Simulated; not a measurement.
# C2H6FNSSi: results and run times by method

C2H6FNSSi (SMILES CN1C[Si]1(F)S) has 12 atoms, and is taken here as neutral and with spin multiplicity 1. A run at the CCSD(T)/def2-TZVPP level (292 basis functions) took 6.5 s, on one NVIDIA H100 GPU and 2 threads of an AMD EPYC 7R13 (Zen 3). Every run below took under ten seconds.

Neighbour distances include: Si–S 2.11 Å, Si–F 1.59 Å, Si–N 1.65 Å, Si–C 1.82 Å. Single points, run with an electronic-structure code. Each one ran with one NVIDIA H100 GPU and 2 threads of an AMD EPYC 7R13 (Zen 3).

| Method | Basis | Energy (hartree) | Correlation energy (hartree) | HOMO–LUMO gap (eV) | Dipole (D) | Wall time | Notes |
| --- | --- | --- | --- | --- | --- | --- | --- |
| PBE-D4 | def2-TZVPP (292 functions) | −921.71358 | – | 4.80 | 2.09 | 2.3 s | also forces |
| r²SCAN-D4 | def2-TZVPP (292 functions) | −922.12310 | – | 5.32 | 2.12 | 2.6 s | also forces |
| B3LYP-D4 | def2-TZVPP (292 functions) | −922.34763 | – | 6.56 | 2.08 | 2.2 s | also forces |
| PBE0-D4 | def2-TZVPP (292 functions) | −921.78614 | – | 7.10 | – | 2.0 s |  |
| ωB97X-V | def2-TZVPP (292 functions) | −922.11195 | – | 11.50 | – | 3.7 s |  |
| B2PLYP | def2-TZVPP (292 functions) | −921.87527 | – | – | – | 3.8 s | 14 frozen orbitals |
| MP2 | def2-QZVPP (548 functions) | −920.96943 | −1.17191 | – | – | 4.6 s | 14 frozen orbitals |
| CCSD(T) | def2-TZVPP (292 functions) | −920.94287 | −1.17696 | – | – | 6.5 s | 14 frozen orbitals |

No ratio to PBE-D4/def2-TZVPP is drawn for the higher levels, because of different settings or a GPU on a shared host.

The CCSD(T)/def2-TZVPP run was launched with `dft run in.yaml --threads 2 --pin off --events-out ev --progress --plain --max-ram 22528MiB --backend cuda --devices 0, --max-vram 18GiB`.

Times are wall-clock times, each measured once on a host shared with other jobs, which makes it rough. Other jobs may have used the GPU too. The times of the program are those of a development build of December 2026. Unless noted, its times include a search for a lower state from other starts. The results hold for the settings shown, and need not be converged.
